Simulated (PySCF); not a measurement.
# How long does PBE0 take for C6H6NO2?

C6H6NO2 (SMILES N#CCC1(C(=O)[O-])CC1) has 15 atoms, and is taken here with a charge of −1 and with spin multiplicity 1. An NMR calculation at the PBE0/pcSseg-1 level (183 basis functions) took 56 s in PySCF, on 1 thread of an Intel Xeon at 2.5 GHz.

Neighbour distances: C–O 1.23 to 1.24 Å, C–N 1.15 Å, C–C 1.43 to 1.58 Å, C–H 1.08 to 1.10 Å. NMR calculations, computed with PySCF 2.14.0 (with in-house routines). Settings: density fitting.

| Method | Basis | Mean C shielding (ppm) | Mean H shielding (ppm) | HOMO–LUMO gap (eV) | Wall time | Hardware | Notes |
| --- | --- | --- | --- | --- | --- | --- | --- |
| PBE0 | pcSseg-1 (183 functions) | 125.7 | 30.17 | 6.46 | 56 s | 1 thread, Intel Xeon at 2.5 GHz |  |
| X3LYP | ANO-RCC-VDZP (156 functions) | 126.9 | 29.97 | 6.87 | 39 s | 1 thread, Arm Neoverse V2 | continuum solvent, water |

No ratio is drawn from the two times, since the runs differ in hardware and settings.

Times are wall-clock times, each measured once on a host shared with other jobs, which makes it rough. The results hold for the settings shown, and need not be converged.
